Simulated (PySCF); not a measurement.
# AlNH5Br: results and run times by method

AlNH5Br (SMILES [NH3+][AlH2-][Br]) has 8 atoms, and is taken here as neutral and with spin multiplicity 1. A run at the B2PLYP/def2-TZVP level (146 basis functions) finished in 29 s in PySCF, on 1 thread of an Intel Xeon Platinum 8488C (Sapphire Rapids).

Neighbour distances: Al–Br 2.27 Å, Al–N 2.08 Å, Al–H 1.55 Å, N–H 1.02 Å. Single points, run with PySCF 2.14.0. Each run used 1 thread of an Intel Xeon Platinum 8488C (Sapphire Rapids).
- BP86 (6-31G**, 89 functions; also forces): 28 s; energy −2874.40809 hartree, HOMO–LUMO gap 5.41 eV, dipole 6.18 D
- TPSS (def2-SVP, 89 functions; also forces): 32 s; energy −2873.94934 hartree, HOMO–LUMO gap 5.64 eV, dipole 6.00 D
- HF (def2-SVP, 89 functions; also forces): 6.3 s; energy −2871.36382 hartree, HOMO–LUMO gap 13.27 eV, dipole 6.19 D
- B3LYP (6-31G*, 79 functions; Cartesian functions; also forces): 25 s; energy −2874.16954 hartree, HOMO–LUMO gap 6.82 eV, dipole 6.20 D
- PBE0 (def2-SVP, 89 functions; also forces): 23 s; energy −2873.52532 hartree, HOMO–LUMO gap 7.33 eV, dipole 6.05 D
- B2PLYP (def2-TZVP, 146 functions; 15 frozen orbitals): 29 s; energy −2873.91794 hartree

With matching settings and hardware, PBE0/def2-SVP took about 0.70 times as long as TPSS/def2-SVP. A ratio under one can come from fewer iterations or a quieter host. No ratio to TPSS/def2-SVP is drawn for B3LYP/6-31G* or B2PLYP/def2-TZVP, since the runs differ in settings.

The B2PLYP/def2-TZVP run was launched with `OMP_NUM_THREADS=1 python calc.py`.

Times are wall-clock times, each measured once on a shared host, where other jobs can slow it. Results belong to these settings; their convergence is not shown here.
